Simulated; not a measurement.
GePHF: results and run times by method

GePHF has 4 atoms, and is taken here with a charge of +1 and with spin multiplicity 3, which need not be its ground state. A run at the CCSDT(Q)/cc-pVDZ level (64 basis functions) took 15 s, on one NVIDIA H100 GPU and 2 threads of an AMD EPYC 7R13 (Zen 3).

Neighbour distances: Ge–P 2.42 Å, Ge–F 1.76 Å, P–H 1.43 Å. Single points, run with an electronic-structure code. Settings: cc-pVDZ (64 functions); unrestricted.

Method    Energy (hartree)  Correlation energy (hartree)  Wall time  Hardware                                            Notes
PBE       −2517.88130       –                             1.6 s      1 thread, AMD EPYC 7R13 (Zen 3)
r²SCAN    −2518.36136       –                             4.2 s      1 thread, AMD EPYC 7R13 (Zen 3)                     also forces
HF        −2515.81221       –                             2.8 s      1 thread, AMD EPYC 7R13 (Zen 3)
B3LYP     −2518.50583       –                             2.7 s      1 thread, AMD EPYC 7R13 (Zen 3)
ωB97M-V   −2518.27970       –                             12 s       1 thread, AMD EPYC 7R13 (Zen 3)                     also forces
ωB97X-V   −2518.15002       –                             9.0 s      1 thread, AMD EPYC 7R13 (Zen 3)
B2PLYP    −2517.82565       –                             5.5 s      1 thread, AMD EPYC 7R13 (Zen 3)                     20 frozen orbitals
RPA@PBE   −2516.34262       −0.58227                      2.5 s      1 thread, AMD EPYC 7R13 (Zen 3)                     20 frozen orbitals
CCSD(T)   −2516.19343       −0.38122                      17 s       1 thread, AMD EPYC 7R13 (Zen 3)                     20 frozen orbitals; also forces
CCSDT(Q)  −2516.19608       −0.38385                      15 s       1 × NVIDIA H100 + 2 threads, AMD EPYC 7R13 (Zen 3)  20 frozen orbitals

No ratio to PBE is drawn for the higher levels, because of different hardware or settings or searches for a lower state. CCSDT(Q) lies 2.65 millihartree below CCSD(T).

The CCSDT(Q) run was launched with:
    dft run in.yaml --threads 2 --pin off --events-out ev --progress --plain --max-ram 15360MiB --backend cuda --devices 0, --max-vram 18GiB

Times are wall-clock times, each measured once on a host shared with other jobs, which makes it rough. Other jobs may have used the GPU too. The times of the program are those of a development build of December 2026. Unless noted, its times include a search for a lower state from other starts. Results belong to these settings; their convergence is not shown here.
